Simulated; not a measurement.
# Timings for Si2NH9O3: PBE0 and B3LYP

Si2NH9O3 has 15 atoms, and is taken here as neutral and with spin multiplicity 1. A geometry optimisation at the B3LYP-D4/def2-SVP level (137 basis functions) finished in 38 s, on 4 threads of an Arm Neoverse V2. Every run below took under five minutes.

Neighbour distances at the start: Si–O 1.65 to 1.66 Å, Si–H 1.47 to 1.49 Å, O–H 0.96 to 0.97 Å, N–H 1.01 to 1.03 Å. No bond of normal length joins Si2H6O3 and NH3, which come within 2.19 Å. Geometry optimisation, run with an electronic-structure code. Settings: 6-31G* (116 functions). PBE0 took 1.7 min on 4 threads of an Arm Neoverse V2. Result: energy −864.38225 hartree, dipole 3.62 D.

Neighbour distances at the start: Si–O 1.64 to 1.68 Å, Si–H 1.48 to 1.49 Å, O–H 0.96 to 0.99 Å, N–H 1.02 to 1.04 Å. No bond of normal length joins Si2H6O3 and NH3, which come within 1.85 Å. Geometry optimisation, computed with an electronic-structure code. Settings: def2-SVP (137 functions). B3LYP-D4 took 38 s on 4 threads of an Arm Neoverse V2. Result: energy −864.66614 hartree, dipole 3.85 D.

The B3LYP-D4/def2-SVP run was launched with `dft run input.yaml --threads 4 --pin off --max-ram 5120MiB --backend cpu --events-out ev --progress --plain --runs-dir out`.

Each time is the wall time of a single run on a host shared with other jobs, which makes it rough. The program was a development build of December 2026, and later builds may differ in speed. Unless noted, its times include a search for a lower state from other starts. Results belong to these settings; their convergence is not shown here.
